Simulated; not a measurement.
# CH5GaSi2 at 2 levels of theory: results, times and hardware

CH5GaSi2 has 9 atoms, and is taken here as neutral and with spin multiplicity 1. A run at the CCSD(T)/def2-SVP level (107 basis functions) took 6.0 s, on 2 threads of an Intel Xeon Platinum 8488C (Sapphire Rapids). Every run below took under ten seconds.

Neighbour distances include: Ga–Si 2.35 to 2.42 Å, Si–Si 2.69 Å, Si–C 1.89 to 1.94 Å, Ga–H 1.55 to 1.86 Å. Single points, computed with an electronic-structure code. Each one ran with 2 threads of an Intel Xeon Platinum 8488C (Sapphire Rapids).
- MP2 (def2-TZVPP, 233 functions; 20 frozen orbitals): 6.0 s; energy −2542.49103 hartree, correlation energy −0.65048 hartree
- CCSD(T) (def2-SVP, 107 functions; 20 frozen orbitals): 6.0 s; energy −2541.96124 hartree, correlation energy −0.61582 hartree

No ratio is drawn from the two times, since the runs differ in settings.

The CCSD(T)/def2-SVP run was launched with `dft run input.yaml --threads 2 --pin off --max-ram 4350MiB --events-out events.jsonl --progress --plain --runs-dir runs`.

Times are wall-clock times, each measured once on a host shared with other jobs, which makes it rough. The times of the program are those of a development build of December 2026. Unless noted, its times include a search for a lower state from other starts. The results hold for the settings shown, and need not be converged.
